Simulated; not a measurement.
# Timings for Hf8CO16: PBE, HSE06 and more

The system is a supercell of composition Hf8CO16. A run at the HSE06 level (25 atoms, 1×1×1 shifted k mesh) needed 57 s, on one NVIDIA H100 GPU and 2 threads of an AMD EPYC 7R13 (Zen 3). Every run below took under a minute.

Cell: 25 atoms, edges of 7.192, 7.352 and 7.330 Å, angles of 58.7°, 60.8° and 60.5°, 10.95 Å³ per atom. Single points with forces, run with an electronic-structure code. Settings: no spin polarisation. Hardware for each run: one NVIDIA H100 GPU and 2 threads of an AMD EPYC 7R13 (Zen 3).

| Method | Basis | k mesh | Gap (eV) | Largest force (eV/Å) | Wall time |
| --- | --- | --- | --- | --- | --- |
| PBE | PAW (an earlier set), 420 eV | 2×2×2 shifted | 2.27 | 0.414 | 23 s |
| r²SCAN | PAW (an earlier set), 500 eV | 1×1×1 shifted | 2.87 | 0.136 | 19 s |
| HSE06 | PAW (an earlier set), 420 eV | 1×1×1 shifted | 3.81 | 0.373 | 57 s |

No ratio to PBE is drawn for r²SCAN or HSE06, since the runs differ in settings.

Times are wall-clock times, each measured once on a host shared with other jobs, which makes it rough. Other jobs may have used the GPU too. The program was a development build of December 2026, and later builds may differ in speed. Gaps lie between the cell's highest filled and lowest empty level on the k mesh. The 1×1×1 mesh is coarse, and a denser one would cost more. The results hold for the settings shown, and need not be converged.
